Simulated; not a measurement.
How long does CCSD(T) take for SiPNH4?

SiPNH4 has 7 atoms, and is taken here with a charge of +1 and with spin multiplicity 2. A run at the CCSD(T)/def2-TZVPP level (171 basis functions) finished in 90 s, on 2 threads of an Arm Neoverse V1.

Neighbour distances include: Si–P 2.19 Å, P–N 1.77 Å, Si–N 1.71 Å, P–H 1.44 Å. Single points, computed with an electronic-structure code. Settings: unrestricted. Hardware for each run: 2 threads of an Arm Neoverse V1.

Method     Basis                       Energy (hartree)  Correlation energy (hartree)  Wall time  Notes
PBE-D4     def2-TZVPP (171 functions)  −687.33946        –                             3.8 s
r²SCAN-D4  def2-TZVPP (171 functions)  −687.62569        –                             7.5 s
B3LYP-D4   def2-TZVPP (171 functions)  −687.75491        –                             6.0 s
PBE0-D4    def2-TZVPP (171 functions)  −687.39403        –                             5.5 s
ωB97M-V    def2-TZVPP (171 functions)  −687.63659        –                             18 s
B2PLYP     def2-TZVPP (171 functions)  −687.41682        –                             11 s       11 frozen orbitals
MP2        def2-QZVPP (317 functions)  −686.68240        −0.48263                      46 s       11 frozen orbitals
CCSD(T)    def2-TZVPP (171 functions)  −686.68851        −0.51057                      90 s       11 frozen orbitals

No ratio to PBE-D4/def2-TZVPP is drawn for the higher levels, because of different settings or searches for a lower state.

The CCSD(T)/def2-TZVPP run was launched with:
    dft run in.yaml --threads 2 --pin off --events-out ev --progress --plain --max-ram 4352MiB

Times are wall-clock times, each measured once on a host shared with other jobs, which makes it rough. The times of the program are those of a development build of December 2026. Unless noted, its times include a search for a lower state from other starts. Results belong to these settings; their convergence is not shown here.
